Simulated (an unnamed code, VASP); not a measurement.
# Timings for K2Li4UO6: r²SCAN

The system is a crystal of composition K2Li4UO6. A run at the r²SCAN level (13 atoms, 5×5×5 k mesh) took 51 s in the unnamed code, on 1 thread of an AMD EPYC 7R43 (Zen 3).

Starting cell: 13 atoms, space group P-3m1, edges of 6.213, 6.213 and 5.355 Å, angles of 90°, 90° and 120°, 13.77 Å³ per atom. Relaxation of the atoms, computed with VASP 6.6.1. Settings: plane waves to 650 eV with PAW (K_sv, Li_sv, O, U); a 4×4×4 k mesh; no spin polarisation. PBE result: gap 2.18 eV.

A busy host probably lengthened the run of PBE.

Another cell: 13 atoms, space group P-3m1, edges of 6.193, 6.193 and 5.338 Å, angles of 90°, 90° and 120°, 13.64 Å³ per atom. Single point with forces, stress, populations and field gradients, run with the unnamed code. Settings: plane waves to 500 eV with PAW; a 5×5×5 k mesh; no spin polarisation. r²SCAN took 51 s on 1 thread of an AMD EPYC 7R43 (Zen 3). Result: gap 2.41 eV, pressure −1.4 GPa, largest force 0.187 eV/Å.

The r²SCAN run was launched with `dft run input.yaml --threads 1 --pin off --max-ram 3072MiB --backend cpu --events-out ev --progress --plain --runs-dir out`.

Times are wall-clock times, each measured once on a host shared with other jobs, which makes it rough. The times of the unnamed code are those of a development build of December 2026. Gaps are read on the k mesh, which can miss the band edges. Results belong to these settings; their convergence is not shown here.
